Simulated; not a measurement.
# How long does CCSD(T) take for B3H?

B3H has 4 atoms, and is taken here with a charge of −1 and with spin multiplicity 2. A run at the CCSD(T)/def2-TZVPPD level (128 basis functions) finished in 4.9 s, on 4 threads of an Arm Neoverse V2, building on an earlier run.

Neighbour distances: B–B 1.53 to 1.66 Å, B–H 1.21 Å. Single points, computed with an electronic-structure code. Settings: unrestricted; started from an earlier run. Each run used 4 threads of an Arm Neoverse V2.

| Method | Basis | Energy (hartree) | Correlation energy (hartree) | Wall time | Notes |
| --- | --- | --- | --- | --- | --- |
| PBE-D4 | def2-TZVPD (120 functions) | −74.91339 | – | 1.0 s | no search from other starts |
| revPBE-D4 | def2-TZVPD (120 functions) | −75.02869 | – | 0.95 s | no search from other starts |
| r²SCAN-D4 | def2-TZVPD (120 functions) | −74.98310 | – | 2.0 s | no search from other starts |
| HF | def2-TZVPD (120 functions) | −74.48322 | – | 0.60 s | no search from other starts |
| PBE0-D4 | def2-TZVPD (120 functions) | −74.92116 | – | 1.7 s |  |
| ωB97M-V | def2-TZVPD (120 functions) | −74.98622 | – | 6.5 s | no search from other starts |
| B2PLYP | def2-TZVPD (120 functions) | −74.94740 | – | 1.6 s | 3 frozen orbitals; no search from other starts |
| MP2 | def2-TZVPD (120 functions) | −74.76174 | −0.27852 | 0.61 s | 3 frozen orbitals; no search from other starts |
| RPA@PBE | def2-TZVPD (120 functions) | −74.97896 | −0.52559 | 1.3 s | 3 frozen orbitals; no search from other starts |
| CCSD(T) | def2-TZVPPD (128 functions) | −74.82015 | −0.33679 | 4.9 s | 3 frozen orbitals; no search from other starts |

No ratio to PBE-D4/def2-TZVPD is drawn for the higher levels, because of different settings or a start from an earlier run. The highest filled level lies above zero in at least one run, where the extra charge is then held only by the finite basis. ⟨S²⟩ of the unrestricted determinant reaches 1.12, against 0.75 for a pure spin state. The T1 diagnostic reaches 0.067, so coupled cluster is less dependable here than usual.

The CCSD(T)/def2-TZVPPD run was launched with `dft run in.yaml --threads 4 --pin off --events-out ev --progress --plain --max-ram 3916MiB`.

Times are wall-clock times, each measured once on a shared host, where other jobs can slow it. The program was a development build of December 2026, and later builds may differ in speed. Unless noted, its times include a search for a lower state from other starts. The results hold for the settings shown, and need not be converged.
